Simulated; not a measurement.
AlSiH4SF: results and run times by method

AlSiH4SF has 8 atoms, and is taken here as neutral and with spin multiplicity 1. A run at the r²SCAN-D4/def2-SVP level (88 basis functions) finished in 6.3 s, on 1 thread of an AMD EPYC (Zen 3).

Neighbour distances: Si–S 2.16 Å, Al–F 1.67 Å, S–H 1.32 Å, Si–H 1.45 to 1.46 Å. No bond of normal length joins AlF and SiH4S, which come within 2.66 Å. Single points, run with an electronic-structure code. Hardware for each run: 1 thread of an AMD EPYC (Zen 3).

Method     Basis                    Energy (hartree)  Wall time  Notes
r²SCAN-D4  def2-SVP (88 functions)  −1031.93256       6.3 s      no search from other starts
HF         STO-3G (36 functions)    −1018.15473       0.89 s

No ratio is drawn from the two times, since the runs differ in settings.

The r²SCAN-D4/def2-SVP run was launched with:
    dft run input.yaml --threads 1 --pin off --max-ram 2610MiB --events-out events.jsonl --progress --plain --runs-dir runs

Each time is the wall time of a single run on a shared host, where other jobs can slow it. The program was a development build of December 2026, and later builds may differ in speed. Unless noted, its times include a search for a lower state from other starts. The results hold for the settings shown, and need not be converged.
